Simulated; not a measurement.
# What PBE and r²SCAN cost for CaZn2Ge2

The system is a crystal of composition CaZn2Ge2. A relaxation of cell and atoms at the r²SCAN level (5 atoms, 12×12×12 k mesh) needed 7.6 min, on 1 thread of a virtual AMD Turin (Zen 5). Every run below took under ten minutes.

Starting cell: 5 atoms, space group I4/mmm, edges of 6.188 Å, angles of 140.2°, 140.2° and 57.5°, 19.23 Å³ per atom. Relaxations of cell and atoms, computed with an electronic-structure code. Settings: a 12×12×12 k mesh; no spin polarisation.

| Method | Basis | Relaxed volume (Å³/atom) | Gap (eV) | Wall time | Hardware | Notes |
| --- | --- | --- | --- | --- | --- | --- |
| PBE | PAW, 420 eV | 19.91 | none | 3.3 min | 1 thread, Intel Xeon at 2.5 GHz (Skylake/Cascade Lake) |  |
| PBEsol | PAW, 420 eV | 18.83 | none | 4.3 min | 1 thread, Arm Neoverse V1 | also fields on a grid |
| r²SCAN | PAW, 500 eV | 19.17 | none | 7.6 min | 1 thread, virtual AMD Turin (Zen 5) | also fields on a grid |

No ratio to PBE is drawn for r²SCAN, since the runs differ in hardware and settings.

The r²SCAN run was launched with `dft run input.yaml --threads 1 --pin off --max-ram 2560MiB --backend cpu --events-out ev --progress --plain --runs-dir out`.

Times are wall-clock times, each measured once on a shared host, where other jobs can slow it. The program was a development build of December 2026, and later builds may differ in speed. The results hold for the settings shown, and need not be converged.
